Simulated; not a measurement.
C3H2Zn: results and run times by method

C3H2Zn has 6 atoms, and is taken here as neutral and with spin multiplicity 1. A run at the r²SCAN-D4/def2-SVP level (83 basis functions) needed 1.4 s, on 2 threads of an Arm Neoverse V2. Every run below took under ten seconds.

Neighbour distances: Zn–C 1.95 Å, C–C 1.36 to 1.44 Å, Zn–H 1.50 Å, C–H 1.07 Å. Single points, computed with an electronic-structure code. Hardware for each run: 2 threads of an Arm Neoverse V2.

Method     Basis                    Energy (hartree)  Wall time  Notes
r²SCAN-D4  def2-SVP (83 functions)  −1894.31317       1.4 s      no search from other starts
HF         STO-3G (35 functions)    −1870.35846       0.95 s

No cost ratio is given, since the runs differ in settings.

The r²SCAN-D4/def2-SVP run was launched with:
    dft run input.yaml --threads 2 --pin off --max-ram 4350MiB --events-out events.jsonl --progress --plain --runs-dir runs

Each time is the wall time of a single run on a shared host, where other jobs can slow it. The program was a development build of December 2026, and later builds may differ in speed. Unless noted, its times include a search for a lower state from other starts. Results belong to these settings; their convergence is not shown here.
